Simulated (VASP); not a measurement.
Timings for UNBr: PBE and r²SCAN0

The system is a crystal of composition UNBr. A run at the r²SCAN0 level (6 atoms, 4×4×2 k mesh) took 93 min in VASP, with 4 MPI ranks on an Intel Xeon 6975P-C (Granite Rapids).

Cell: 6 atoms, space group P4/nmm, edges of 4.011, 4.011 and 7.688 Å, angles of 90°, 20.61 Å³ per atom. Single points with forces, stress and populations, computed with VASP 6.6.1. Settings: a 4×4×2 k mesh; spin-polarised.

Method   Basis                   Gap (eV)  Pressure (GPa)  Largest force (eV/Å)  Net moment (μB)  Wall time  Hardware                                                 Notes
PBE      PAW (Br, N, U), 600 eV  none      −4.6            0.725                 4.00             2.5 min    1 MPI rank, Intel Xeon Platinum 8488C (Sapphire Rapids)  also fields on a grid
r²SCAN0  PAW (Br, N, U), 800 eV  2.49      −2.7            0.404                 4.00             93 min     4 MPI ranks, Intel Xeon 6975P-C (Granite Rapids)

No ratio is drawn from the two times, since the runs differ in hardware and settings. The time of r²SCAN0 includes a first step with PBE, which took 2.0 min.

Each step of the r²SCAN0 run was launched with:
    mpirun -np 4 vasp_std > vasp.out

Each time is the wall time of a single run on a shared host, where other jobs can slow it. Gaps are read on the k mesh, which can miss the band edges. Some runs may not have reached the lowest state. The results hold for the settings shown, and need not be converged.
